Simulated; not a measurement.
# How long does CCSD(T) take for Si2NO?

Si2NO (SMILES O=[Si]=[N+]=[Si]) has 4 atoms, and is taken here with a charge of +1 and with spin multiplicity 1. A run at the CCSD(T)/def2-TZVPP level (146 basis functions) needed 6.3 s, on 1 thread of an Intel Xeon 6975P-C (Granite Rapids). Every run below took under ten seconds.

Neighbour distances: Si–O 1.51 Å, Si–N 1.61 to 1.63 Å. Single points, run with an electronic-structure code. Each run used 1 thread of an Intel Xeon 6975P-C (Granite Rapids).
- PBE0 (def2-TZVPD, 163 functions; also forces): 2.9 s; energy −708.34915 hartree, HOMO–LUMO gap 6.56 eV
- CCSD(T) (def2-TZVPP, 146 functions; 12 frozen orbitals): 6.3 s; energy −707.62196 hartree, correlation energy −0.64159 hartree

No ratio is drawn from the two times, since the runs differ in settings.

Another geometry was used too. Neighbour distances: Si–O 1.48 Å, Si–N 1.63 to 1.65 Å. Single point, computed with an electronic-structure code. Settings: def2-SVP (64 functions); no search from other starts. r²SCAN-D4 took 0.68 s on 1 thread of an Intel Xeon 6975P-C (Granite Rapids). Result: energy −708.25091 hartree, HOMO–LUMO gap 4.89 eV.

The CCSD(T)/def2-TZVPP run was launched with `dft run input.yaml --threads 1 --pin off --max-ram 2610MiB --events-out events.jsonl --progress --plain --runs-dir runs`.

Times are wall-clock times, each measured once on a shared host, where other jobs can slow it. The times of the program are those of a development build of December 2026. Unless noted, its times include a search for a lower state from other starts. Results belong to these settings; their convergence is not shown here.
